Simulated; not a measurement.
# SrZn2As2: results and run times by method

The system is a crystal of composition SrZn2As2. A relaxation of cell and atoms at the r²SCAN+rVV10 level (10 atoms, 4×4×4 k mesh) needed 55 s, on 4 threads of an Arm Neoverse V1.

Starting cell: 10 atoms, space group I4/mcm, edges of 6.784 Å, angles of 108.6°, 108.6° and 111.3°, 24.02 Å³ per atom. Relaxation of cell and atoms, run with an electronic-structure code. Settings: plane waves to 500 eV with PAW; a 4×4×4 k mesh; no spin polarisation. r²SCAN+rVV10 took 55 s on 4 threads of an Arm Neoverse V1. Result: relaxed volume 24.38 Å³/atom, gap 0.90 eV.

Starting cell: 10 atoms, space group I4/mcm, edges of 6.696 Å, angles of 115.8°, 115.8° and 97.5°, 22.38 Å³ per atom. Relaxation of cell and atoms, computed with an electronic-structure code. Settings: plane waves to 420 eV with PAW; a 4×4×4 k mesh; no spin polarisation. PBEsol took 41 s on 4 threads of an Arm Neoverse V1. Result: relaxed volume 24.02 Å³/atom, gap 0.40 eV.

The r²SCAN+rVV10 run was launched with `dft run input.yaml --threads 4 --pin off --max-ram 4608MiB --backend cpu --events-out ev --progress --plain --runs-dir out`.

Each time is the wall time of a single run on a host shared with other jobs, which makes it rough. The times of the program are those of a development build of December 2026. Gaps are read on the k mesh, which can miss the band edges. The results hold for the settings shown, and need not be converged.
